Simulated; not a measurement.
# How long does r²SCAN take for GaB2H6O2?

GaB2H6O2 (SMILES B[O][GaH][OH+]B) has 11 atoms, and is taken here with a charge of +1 and with spin multiplicity 1. A run at the r²SCAN-D4/def2-SVP level (118 basis functions) needed 2.5 s, on 2 threads of an Arm Neoverse V2.

Neighbour distances include: Ga–O 1.77 to 2.06 Å, B–O 1.35 to 1.37 Å, Ga–H 1.55 Å, O–H 0.97 Å. Single points, computed with an electronic-structure code. Hardware for each run: 2 threads of an Arm Neoverse V2.

| Method | Basis | Energy (hartree) | HOMO–LUMO gap (eV) | Wall time | Notes |
| --- | --- | --- | --- | --- | --- |
| r²SCAN-D4 | def2-SVP (118 functions) | −2127.89706 | 3.89 | 2.5 s | no search from other starts |
| HF | STO-3G (44 functions) | −2100.77275 | – | 0.24 s |  |

No cost ratio is given, since the runs differ in settings.

The r²SCAN-D4/def2-SVP run was launched with `dft run input.yaml --threads 2 --pin off --max-ram 4350MiB --events-out events.jsonl --progress --plain --runs-dir runs`.

Times are wall-clock times, each measured once on a shared host, where other jobs can slow it. The program was a development build of December 2026, and later builds may differ in speed. Unless noted, its times include a search for a lower state from other starts. Results belong to these settings; their convergence is not shown here.
